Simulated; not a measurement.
# ScSi7O16 at 3 levels of theory: results, times and hardware

The system is a supercell of composition ScSi7O16. A run at the HSE06 level (24 atoms, 1×1×1 shifted k mesh) took 68 s, on 8 threads of an AMD EPYC 7R43 (Zen 3), building on an earlier run. Every run below took under five minutes.

Cell: 24 atoms, edges of 8.726, 8.726 and 7.186 Å, angles of 65.7°, 65.7° and 48.6°, 15.27 Å³ per atom. Single points with forces, computed with an electronic-structure code. Settings: a 1×1×1 shifted k mesh; spin-polarised; total moment held. Each one ran with 8 threads of an AMD EPYC 7R43 (Zen 3).
- PBE (plane waves to 550 eV with PAW (an earlier set)): 11 s; gap 0.13 eV, largest force 0.023 eV/Å, net moment 1.00 μB
- r²SCAN (plane waves to 500 eV with PAW (an earlier set)): 22 s; gap 0.17 eV, largest force 0.401 eV/Å, net moment 1.00 μB
- HSE06 (plane waves to 420 eV with PAW (an earlier set); started from an earlier run; also populations, field gradients and analysis of states): 68 s; gap 0.63 eV, largest force 0.799 eV/Å, net moment 1.00 μB

No ratio to PBE is drawn for r²SCAN or HSE06, since the runs differ in settings. At one k point in this cell, the results of HSE06 may be off.

The HSE06 run was launched with `dft run input.yaml --threads 8 --pin off --max-ram 18841MiB --backend cpu --events-out ev --progress --plain --runs-dir out`.

Times are wall-clock times, each measured once on a shared host, where other jobs can slow it. The times of the program are those of a development build of December 2026. With spin, its times can include a search for a lower state. Gaps lie between the cell's highest filled and lowest empty level on the k mesh. The 1×1×1 mesh is coarse, and a denser one would cost more. The results hold for the settings shown, and need not be converged.
